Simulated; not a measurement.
# How long does RPA@PBE take for Mg4Te3?

Mg4Te3 has 7 atoms, and is taken here with a charge of +1 and with spin multiplicity 2. A run at the RPA@PBE/def2-TZVP level (278 basis functions) needed 36 s, on 4 threads of an Arm Neoverse V1, building on an earlier run. Every run below took under a minute.

Neighbour distances: Mg–Te 2.58 to 2.83 Å, Mg–Mg 3.47 Å. Single points, computed with an electronic-structure code. Settings: def2-TZVP (278 functions); unrestricted; no search from other starts; core potential; started from an earlier run. Each one ran with 4 threads of an Arm Neoverse V1.
- LDA: 5.5 s; energy −1599.53989 hartree
- BLYP-D4: 10 s; energy −1604.34325 hartree
- r²SCAN-D4: 22 s; energy −1604.68507 hartree
- PBE0-D4: 19 s; energy −1604.09563 hartree
- MP2 (16 frozen orbitals): 26 s; energy −1601.68744 hartree, correlation energy −2.11629 hartree
- RPA@PBE (16 frozen orbitals): 36 s; energy −1602.35351 hartree, correlation energy −2.85081 hartree

No ratio to LDA is drawn for the higher levels, because of a start from an earlier run.

The RPA@PBE run was launched with `dft run in.yaml --threads 4 --pin off --events-out ev --progress --plain --max-ram 4787MiB`.

Times are wall-clock times, each measured once on a host shared with other jobs, which makes it rough. The program was a development build of December 2026, and later builds may differ in speed. The results hold for the settings shown, and need not be converged.
